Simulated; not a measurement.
C9H14F6NSb: results and run times by method

C9H14F6NSb has 31 atoms, and is taken here with a charge of +1 and with spin multiplicity 2. A run at the PBE-QIDH/def2-TZVP level (630 basis functions) took 15 s, on one NVIDIA H100 GPU and 2 threads of an AMD EPYC 7R13 (Zen 3), building on an earlier run. Every run below took under a minute.

Neighbour distances: Sb–F 1.93 to 1.99 Å, C–N 1.36 to 1.49 Å, C–C 1.39 to 1.53 Å, C–H 1.10 to 1.11 Å. No bond of normal length joins C9H14N and SbF6, which come within 1.89 Å. Single points, run with an electronic-structure code. Settings: def2-TZVP (630 functions); unrestricted; no search from other starts; density fitting; core potential. Hardware for each run: one NVIDIA H100 GPU and 2 threads of an AMD EPYC 7R13 (Zen 3).

Method    Energy (hartree)  Wall time  Notes
PBE-D4    −1244.58676       8.5 s      started from an earlier run
PBE0-D4   −1244.58628       11 s
PBE-QIDH  −1244.19739       15 s       20 frozen orbitals; started from an earlier run

No ratio to PBE-D4 is drawn for PBE0-D4 or PBE-QIDH, because of different settings or a start from an earlier run.

The PBE-QIDH run was launched with:
    dft run in.yaml --threads 2 --pin off --events-out ev --progress --plain --max-ram 32768MiB --backend cuda --devices 0, --max-vram 18GiB

Each time is the wall time of a single run on a shared host, where other jobs can slow it. Other jobs may have used the GPU too. The times of the program are those of a development build of December 2026. Results belong to these settings; their convergence is not shown here.
